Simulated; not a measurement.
The cost of calculations on C4H13AlSi

C4H13AlSi (SMILES CC[C](C)([AlH2])[SiH3]) has 19 atoms, and is taken here as neutral and with spin multiplicity 1. A run at the CCSD(T)/def2-SVP level (157 basis functions) finished in 50 s, on 4 threads of an Arm Neoverse N1.

Neighbour distances include: Si–C 1.90 Å, Al–C 1.99 Å, C–C 1.53 to 1.56 Å, Si–H 1.50 Å. Single points, computed with an electronic-structure code. Each run used 4 threads of an Arm Neoverse N1.

Method   Basis                       Energy (hartree)  Correlation energy (hartree)  Wall time  Notes
MP2      def2-TZVPP (390 functions)  −690.86476        −0.92572                      19 s       14 frozen orbitals
CCSD(T)  def2-SVP (157 functions)    −690.45623        −0.87100                      50 s       14 frozen orbitals

No cost ratio is given, since the runs differ in settings.

Another geometry was used too. Neighbour distances include: Si–C 1.91 Å, Al–C 2.02 Å, C–C 1.52 to 1.54 Å, Si–H 1.47 Å. Single point, run with an electronic-structure code. Settings: def2-SVP (157 functions); no search from other starts. r²SCAN-D4 took 4.2 s on 4 threads of an Arm Neoverse N1. Result: energy −691.69851 hartree.

The CCSD(T)/def2-SVP run was launched with:
    dft run input.yaml --threads 4 --pin off --max-ram 7830MiB --events-out events.jsonl --progress --plain --runs-dir runs

Each time is the wall time of a single run on a shared host, where other jobs can slow it. The program was a development build of December 2026, and later builds may differ in speed. Unless noted, its times include a search for a lower state from other starts. The results hold for the settings shown, and need not be converged.
